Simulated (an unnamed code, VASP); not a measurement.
# Li2S: results and run times by method

The system is a crystal of composition Li2S. A relaxation of cell and atoms at the r²SCAN+rVV10 level (3 atoms, 10×10×10 k mesh) finished in 67 s in the unnamed code, on 2 threads of an AMD EPYC (Zen 3).

Starting cell: 3 atoms, space group I4/mmm, edges of 4.262 Å, angles of 132°, 132° and 70.2°, 13.97 Å³ per atom. Relaxation of cell and atoms, computed with the unnamed code. Settings: plane waves to 500 eV with PAW; a 10×10×10 k mesh; no spin polarisation. r²SCAN+rVV10 took 67 s on 2 threads of an AMD EPYC (Zen 3). Result: relaxed volume 14.16 Å³/atom, gap 2.63 eV.

Another cell: 12 atoms, space group I4/mmm, edges of 9.662 Å, angles of 98.5°, 98.5° and 134.7°, 49.31 Å³ per atom. Single point with forces and stress, computed with VASP 6.6.1. Settings: plane waves to 520 eV with PAW (Li_sv, S); a 4×4×4 k mesh; no spin polarisation; PBE. Result: gap 3.47 eV.

The r²SCAN+rVV10 run was launched with `dft run input.yaml --threads 2 --pin off --max-ram 2211MiB --backend cpu --events-out ev --progress --plain --runs-dir out`.

Times are wall-clock times, each measured once on a shared host, where other jobs can slow it. The unnamed code was a development build of December 2026, and later builds may differ in speed. Gaps are read on the k mesh, which can miss the band edges. The results hold for the settings shown, and need not be converged.
